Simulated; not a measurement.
# The cost of calculations on CH4GaS

CH4GaS (SMILES C[S][GaH]) has 7 atoms, and is taken here as neutral and with spin multiplicity 2. A run at the CCSD(T)/def2-SVP level (84 basis functions) took 8.1 s, on 2 threads of an Arm Neoverse V2.

Neighbour distances: Ga–S 2.22 Å, C–S 1.83 Å, Ga–H 1.60 Å, C–H 1.10 Å. Single points, computed with an electronic-structure code. Settings: unrestricted. Hardware for each run: 2 threads of an Arm Neoverse V2.

| Method | Basis | Energy (hartree) | Correlation energy (hartree) | Dipole (D) | Wall time | Notes |
| --- | --- | --- | --- | --- | --- | --- |
| PBE0 | def2-TZVPD (173 functions) | −2363.12960 | – | 1.26 | 6.6 s | also forces |
| MP2 | def2-TZVPP (177 functions) | −2361.56056 | −0.55926 | – | 3.6 s | 15 frozen orbitals |
| CCSD(T) | def2-SVP (84 functions) | −2361.08330 | −0.51474 | – | 8.1 s | 15 frozen orbitals |

No ratio to PBE0/def2-TZVPD is drawn for MP2/def2-TZVPP or CCSD(T)/def2-SVP, since the runs differ in settings.

The CCSD(T)/def2-SVP run was launched with `dft run input.yaml --threads 2 --pin off --max-ram 4350MiB --events-out events.jsonl --progress --plain --runs-dir runs`.

Times are wall-clock times, each measured once on a shared host, where other jobs can slow it. The program was a development build of December 2026, and later builds may differ in speed. Unless noted, its times include a search for a lower state from other starts. The results hold for the settings shown, and need not be converged.
